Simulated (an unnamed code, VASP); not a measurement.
# YSi2: results and run times by method

The system is a periodic cell of composition YSi2. A run at the HSE06 level (6 atoms, 6×6×4 k mesh) needed 76 s in the unnamed code, on 4 threads of an Arm Neoverse V1.

Cell: 6 atoms, edges of 3.998, 3.998 and 7.716 Å, angles of 104.6°, 104.6° and 90.1°, 19.20 Å³ per atom. Single points with forces, stress, populations and fields on a grid, run with the unnamed code. Settings: plane waves to 420 eV with PAW; a 6×6×4 k mesh; no spin polarisation. Each run used 4 threads of an Arm Neoverse V1.

| Method | Gap (eV) | Pressure (GPa) | Largest force (eV/Å) | Wall time | Notes |
| --- | --- | --- | --- | --- | --- |
| PBE | none | 0.3 | 0.013 | 3.5 s |  |
| HF | none | 6.5 | 0.284 | 6.6 min | also DOS |
| HSE06 | none | −0.9 | 0.021 | 76 s | also DOS |

On like hardware and at like settings, HSE06 took about 0.19 times as long as HF. A ratio under one can come from fewer iterations or a quieter host.

Another cell: 6 atoms, edges of 3.969, 3.969 and 7.798 Å, angles of 104.2°, 104.2° and 90°, 19.20 Å³ per atom. Single point with forces, stress and fields on a grid, run with VASP 6.6.1. Settings: plane waves to 550 eV with PAW (Si, Y_sv); a 10×10×6 k mesh; no spin polarisation; r²SCAN with 1 MPI rank on an AMD EPYC (Zen 5). Result: no gap, pressure −0.2 GPa, largest force 0.053 eV/Å.

The HSE06 run was launched with `dft run input.yaml --threads 4 --pin off --max-ram 8192MiB --backend cpu --events-out ev --progress --plain --runs-dir out`.

Each time is the wall time of a single run on a host shared with other jobs, which makes it rough. The times of the unnamed code are those of a development build of December 2026. Results belong to these settings; their convergence is not shown here.
